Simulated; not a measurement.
# Si3H7 at 6 levels of theory: results, times and hardware

Si3H7 has 10 atoms, and is taken here with a charge of +1 and with spin multiplicity 1. A run at the CCSD(T)/def2-TZVPP level (224 basis functions) took 36 s, on 2 threads of an Intel Xeon Platinum 8488C (Sapphire Rapids). Every run below took under a minute.

Neighbour distances: Si–Si 2.33 to 2.66 Å, Si–H 1.47 to 1.68 Å. Single points, run with an electronic-structure code. Settings: def2-TZVPP (224 functions). Each run used 2 threads of an Intel Xeon Platinum 8488C (Sapphire Rapids).
- PBE-D4: 1.9 s; energy −871.94827 hartree
- r²SCAN-D4: 3.0 s; energy −872.31989 hartree
- B3LYP-D4: 2.5 s; energy −872.48088 hartree
- PBE0-D4: 2.8 s; energy −872.03781 hartree, HOMO–LUMO gap 6.65 eV
- ωB97M-V: 7.0 s; energy −872.31177 hartree
- CCSD(T) (15 frozen orbitals): 36 s; energy −871.05054 hartree, correlation energy −0.43962 hartree

On like hardware and at like settings, r²SCAN-D4 took about 1.6 times as long as PBE-D4, ωB97M-V about 3.8 times and CCSD(T) about 19 times.

The CCSD(T) run was launched with `dft run in.yaml --threads 2 --pin off --events-out ev --progress --plain --max-ram 4352MiB`.

Times are wall-clock times, each measured once on a host shared with other jobs, which makes it rough. The times of the program are those of a development build of December 2026. Unless noted, its times include a search for a lower state from other starts. The results hold for the settings shown, and need not be converged.
